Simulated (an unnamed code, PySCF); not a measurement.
# CH7BGaN at 5 levels of theory: results, times and hardware

CH7BGaN (SMILES B[N](C)[GaH2]) has 11 atoms, and is taken here as neutral and with spin multiplicity 1. An NMR calculation at the B3LYP/pcSseg-2 level (269 basis functions) took 36 s in PySCF, on 1 thread of an Arm Neoverse V2.

Neighbour distances include: Ga–N 1.86 Å, C–N 1.46 Å, B–N 1.40 Å, Ga–H 1.56 to 1.57 Å. NMR calculations, run with PySCF 2.14.0 (with in-house routines). Settings: pcSseg-2 (269 functions); density fitting.
- KT3: 41 s on 1 thread of an Arm Neoverse V2; mean C shielding 137.7 ppm, mean H shielding 26.82 ppm, HOMO–LUMO gap 4.56 eV
- PBE: 41 s on 1 thread of an Arm Neoverse V2; mean C shielding 134.5 ppm, mean H shielding 26.39 ppm, HOMO–LUMO gap 4.46 eV
- B3LYP: 36 s on 1 thread of an Arm Neoverse V2; mean C shielding 135.4 ppm, mean H shielding 26.77 ppm, HOMO–LUMO gap 5.96 eV
- PBE0: 60 s on 1 thread of an Arm Neoverse N1; mean C shielding 140.8 ppm, mean H shielding 26.63 ppm, HOMO–LUMO gap 6.45 eV

At the same numerical settings on the same kind of machine, B3LYP took about 0.86 times as long as PBE. A ratio under one can come from fewer iterations or a quieter host. No ratio to PBE is drawn for PBE0, since the runs differ in hardware.

Another geometry was used too. Neighbour distances include: Ga–N 1.88 Å, C–N 1.46 Å, B–N 1.39 Å, Ga–H 1.56 to 1.58 Å. Single point, computed with the unnamed code. Settings: def2-SVP (109 functions); no search from other starts. r²SCAN-D4 result: energy −2046.36439 hartree, HOMO–LUMO gap 4.90 eV.

The r²SCAN-D4/def2-SVP run was launched with `dft run input.yaml --threads 2 --pin off --max-ram 4350MiB --events-out events.jsonl --progress --plain --runs-dir runs`.

Each time is the wall time of a single run on a shared host, where other jobs can slow it. Results belong to these settings; their convergence is not shown here.
